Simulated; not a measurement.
How long does r²SCAN take for CH7GaMgSi?

CH7GaMgSi has 11 atoms, and is taken here as neutral and with spin multiplicity 1. A run at the r²SCAN-D4/def2-SVP level (117 basis functions) took 2.8 s, on 2 threads of an Arm Neoverse V1. Every run below took under ten seconds.

Neighbour distances include: Mg–Si 2.50 Å, Si–C 1.93 Å, Si–H 1.50 to 1.57 Å, Mg–H 1.67 Å. No bond of normal length joins CH6MgSi, Ga and H, which come within 2.17 Å. Single points, run with an electronic-structure code. Each one ran with 2 threads of an Arm Neoverse V1.

Method     Basis                     Energy (hartree)  Wall time  Notes
r²SCAN-D4  def2-SVP (117 functions)  −2456.14163       2.8 s      no search from other starts
HF         STO-3G (48 functions)     −2424.87632       1.8 s

No ratio is drawn from the two times, since the runs differ in settings.

The r²SCAN-D4/def2-SVP run was launched with:
    dft run input.yaml --threads 2 --pin off --max-ram 4350MiB --events-out events.jsonl --progress --plain --runs-dir runs

Times are wall-clock times, each measured once on a shared host, where other jobs can slow it. The program was a development build of December 2026, and later builds may differ in speed. Unless noted, its times include a search for a lower state from other starts. Results belong to these settings; their convergence is not shown here.
